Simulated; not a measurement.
C6H7FS at 3 levels of theory: results, times and hardware

C6H7FS (SMILES FC1=CCCC(S)=C1) has 15 atoms, and is taken here as neutral and with spin multiplicity 1. A run at the CCSD(T)/def2-SVP level (151 basis functions) finished in 3.3 min, on 2 threads of an AMD EPYC (Zen 3). Every run below took under five minutes.

Neighbour distances include: C–S 1.76 Å, C–F 1.34 Å, C–C 1.34 to 1.53 Å, S–H 1.35 Å. Single points, run with an electronic-structure code. Each one ran with 2 threads of an AMD EPYC (Zen 3).

Method   Basis                       Energy (hartree)  Correlation energy (hartree)  Wall time  Notes
MP2      def2-TZVPP (357 functions)  −729.74280        −1.38856                      84 s       12 frozen orbitals
CCSD(T)  def2-SVP (151 functions)    −729.05551        −1.21773                      3.3 min    12 frozen orbitals

No cost ratio is given, since the runs differ in settings.

Another geometry was used too. Neighbour distances include: C–S 1.76 Å, C–F 1.35 Å, C–C 1.33 to 1.53 Å, S–H 1.33 Å. Single point, run with an electronic-structure code. Settings: def2-SVP (151 functions); no search from other starts. r²SCAN-D4 took 12 s on 2 threads of an AMD EPYC (Zen 3). Result: energy −730.27548 hartree, HOMO–LUMO gap 3.40 eV.

The CCSD(T)/def2-SVP run was launched with:
    dft run input.yaml --threads 2 --pin off --max-ram 5220MiB --events-out events.jsonl --progress --plain --runs-dir runs

Times are wall-clock times, each measured once on a host shared with other jobs, which makes it rough. The times of the program are those of a development build of December 2026. Unless noted, its times include a search for a lower state from other starts. Results belong to these settings; their convergence is not shown here.
